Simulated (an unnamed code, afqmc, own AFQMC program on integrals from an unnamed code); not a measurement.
The cost of calculations on InBr2Cl

InBr2Cl has 4 atoms, and is taken here with a charge of +1 and with spin multiplicity 2.

Neighbour distances: In–Br 2.46 Å, In–Cl 2.33 Å. The geometry need not be a minimum. Single points, run with the unnamed code. Settings: unrestricted; core potential.

Method   Basis                       Energy (hartree)  Correlation energy (hartree)  Wall time  Hardware                                           Notes
PBE      def2-TZVP (183 functions)   −5797.49230       –                             1.7 min    1 thread, AMD EPYC 7R13 (Zen 3)
r²SCAN   def2-TZVP (183 functions)   −5798.45517       –                             4.1 min    1 thread, AMD EPYC 7R13 (Zen 3)
B3LYP    def2-TZVP (183 functions)   −5798.57028       –                             2.5 min    1 thread, AMD EPYC 7R13 (Zen 3)
PBE0     def2-TZVP (183 functions)   −5797.68713       –                             2.1 min    1 thread, AMD EPYC 7R13 (Zen 3)
ωB97M-V  def2-TZVP (183 functions)   −5798.06198       –                             2.7 min    1 thread, AMD EPYC 7R13 (Zen 3)
B2PLYP   def2-TZVP (183 functions)   −5797.17781       –                             3.9 min    1 thread, AMD EPYC 7R13 (Zen 3)                    42 frozen orbitals
CCSD(T)  def2-TZVPP (188 functions)  −5793.96649       −0.60233                      31 s       1 × NVIDIA H100 + 1 thread, AMD EPYC 7R13 (Zen 3)  42 frozen orbitals
CCSD(T)  def2-QZVPP (330 functions)  −5794.13639       −0.65877                      4.9 min    1 × NVIDIA H100 + 1 thread, AMD EPYC 7R13 (Zen 3)  42 frozen orbitals

No ratio to PBE/def2-TZVP is drawn for the higher levels, because of different hardware or settings or searches for a lower state.

The geometry is the same as above. Single point, computed with afqmc (an in-house AFQMC program). Settings: def2-TZVP (183 functions); unrestricted; 23 correlated electrons; integrals made beforehand. AFQMC/CISD (phaseless, with the CISD trial state; statistical error 0.58 millihartree). Result: energy −5793.96712 hartree.

The AFQMC/CISD/def2-TZVP run was launched with:
    afqmc ham --method phaseless --trial cisd --walkers 400 --populations 10 --least-time 60 --time-step 0.005 --steps-per-block 50 --equilibration-blocks 28 --max-blocks 4000 --target-error 0.00029 --factor-cut 1e-05 --start spin_pure --seed 8354 --release-times 0.21,0.42,0.63,0.9 --release-step 0.03 --release-every 5 --taylor-order 6

Each time is the wall time of a single run on a shared host, where other jobs can slow it. Other jobs may have used the GPU too. The unnamed code was a development build of December 2026, and later builds may differ in speed. Unless noted, its times include a search for a lower state from other starts. The results hold for the settings shown, and need not be converged.
